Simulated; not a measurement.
# Timings for CH2AlGaO: HF and r²SCAN

CH2AlGaO has 6 atoms, and is taken here as neutral and with spin multiplicity 1. A run at the r²SCAN-D4/def2-SVP level (88 basis functions) needed 1.6 s, on 2 threads of an Arm Neoverse V1.

Neighbour distances include: Ga–O 1.94 Å, Ga–C 2.23 Å, Al–O 1.71 Å, Al–C 1.90 Å. Single points, run with an electronic-structure code. Each run used 2 threads of an Arm Neoverse V1.
- r²SCAN-D4 (def2-SVP, 88 functions; no search from other starts): 1.6 s; energy −2281.24642 hartree
- HF (STO-3G, 39 functions): 0.54 s; energy −2252.16759 hartree

No cost ratio is given, since the runs differ in settings.

The r²SCAN-D4/def2-SVP run was launched with `dft run input.yaml --threads 2 --pin off --max-ram 4350MiB --events-out events.jsonl --progress --plain --runs-dir runs`.

Each time is the wall time of a single run on a host shared with other jobs, which makes it rough. The times of the program are those of a development build of December 2026. Unless noted, its times include a search for a lower state from other starts. The results hold for the settings shown, and need not be converged.
